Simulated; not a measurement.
# The cost of calculations on WN2H4SO

WN2H4SO has 9 atoms, and is taken here with a charge of +1 and with spin multiplicity 2. A run at the PBE0/def2-TZVPD level (239 basis functions) took 4.1 min, on 2 threads of an Arm Neoverse V1. Every run below took under five minutes.

Neighbour distances: W–S 2.15 Å, W–O 1.70 Å, W–N 1.94 Å, N–H 1.02 Å. Single point, run with an electronic-structure code. Settings: def2-TZVPD (239 functions); unrestricted; core potential. PBE0 took 4.1 min on 2 threads of an Arm Neoverse V1. Result: energy −652.00327 hartree.

Another geometry was used too. Neighbour distances: W–S 2.14 Å, W–O 1.70 Å, W–N 1.94 Å, N–H 1.01 Å. Single point, run with an electronic-structure code. Settings: def2-TZVPP (247 functions); unrestricted; core potential. RPBE took 16 s on 4 threads of an Arm Neoverse V2. Result: energy −652.43429 hartree.

The PBE0/def2-TZVPD run was launched with `dft run input.yaml --threads 2 --pin off --max-ram 5220MiB --events-out events.jsonl --progress --plain --runs-dir runs`.

Each time is the wall time of a single run on a shared host, where other jobs can slow it. The times of the program are those of a development build of December 2026. Unless noted, its times include a search for a lower state from other starts. Results belong to these settings; their convergence is not shown here.
